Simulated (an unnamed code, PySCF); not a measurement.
# C3H5F2N: results and run times by method

C3H5F2N (SMILES CN=CC(F)F) has 11 atoms, and is taken here as neutral and with spin multiplicity 1. A run at the CCSD(T)/def2-SVP level (109 basis functions) needed 14 s in the unnamed code, on 2 threads of an Intel Xeon at 2.7 GHz.

Neighbour distances: C–F 1.36 Å, C–N 1.27 to 1.44 Å, C–C 1.50 Å, C–H 1.10 to 1.11 Å. Single points, run with the unnamed code. Each one ran with 2 threads of an Intel Xeon at 2.7 GHz.
- MP2 (def2-TZVPP, 256 functions; 6 frozen orbitals): 8.4 s; energy −371.15982 hartree, correlation energy −1.18950 hartree
- CCSD(T) (def2-SVP, 109 functions; 6 frozen orbitals): 14 s; energy −370.52789 hartree, correlation energy −1.00267 hartree

No ratio is drawn from the two times, since the runs differ in settings.

Another geometry was used too. Neighbour distances: C–F 1.35 Å, C–N 1.26 to 1.43 Å, C–C 1.50 Å, C–H 1.10 to 1.11 Å. NMR calculation, computed with PySCF 2.14.0 (with in-house routines). Settings: pcSseg-1 (127 functions); density fitting; PBE0. Result: mean C shielding 73.7 ppm, mean H shielding 26.45 ppm, HOMO–LUMO gap 7.06 eV.

Another geometry was used too. Neighbour distances: C–F 1.36 Å, C–N 1.25 to 1.43 Å, C–C 1.50 Å, C–H 1.09 to 1.10 Å. Single point, computed with the unnamed code. Settings: def2-SVP (109 functions); no search from other starts. r²SCAN-D4 took 1.6 s on 2 threads of an Intel Xeon at 2.7 GHz. Result: energy −371.26129 hartree.

The CCSD(T)/def2-SVP run was launched with `dft run input.yaml --threads 2 --pin off --max-ram 4350MiB --events-out events.jsonl --progress --plain --runs-dir runs`.

Each time is the wall time of a single run on a host shared with other jobs, which makes it rough. The times of the unnamed code are those of a development build of December 2026. Unless noted, its times include a search for a lower state from other starts. The results hold for the settings shown, and need not be converged.
